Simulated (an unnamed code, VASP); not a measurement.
Hf3TiO8: results and run times by method

The system is a crystal of composition Hf3TiO8. A relaxation of cell and atoms at the r²SCAN+U level (12 atoms, 6×4×6 k mesh) took 3.5 min in the unnamed code, on 2 threads of a virtual AMD Turin (Zen 5).

Starting cell: 12 atoms, space group C222, edges of 5.578, 5.578 and 5.866 Å, angles of 90°, 118.4° and 90°, 13.38 Å³ per atom. Relaxation of cell and atoms, run with the unnamed code. Settings: plane waves to 500 eV with PAW; a 6×4×6 k mesh; no spin polarisation. r²SCAN+U (U = 4 eV on Ti) took 3.5 min on 2 threads of a virtual AMD Turin (Zen 5). Result: relaxed volume 13.40 Å³/atom, gap 3.82 eV.

Another cell: 12 atoms, space group C222, edges of 5.610, 5.614 and 5.928 Å, angles of 90°, 118.2° and 90°, 13.71 Å³ per atom. Single point with forces and stress, computed with VASP 6.6.1. Settings: plane waves to 600 eV with PAW (Hf_pv, O, Ti_sv); a 6×4×6 k mesh; no spin polarisation; PBE+U (U = 4 eV on Ti). Result: gap 3.38 eV, pressure −1.2 GPa, largest force 0.384 eV/Å.

A busy host probably lengthened the run of PBE+U.

The r²SCAN+U run was launched with:
    dft run input.yaml --threads 2 --pin off --max-ram 5120MiB --backend cpu --events-out ev --progress --plain --runs-dir out

Times are wall-clock times, each measured once on a shared host, where other jobs can slow it. The unnamed code was a development build of December 2026, and later builds may differ in speed. Gaps are read on the k mesh, which can miss the band edges. The results hold for the settings shown, and need not be converged.
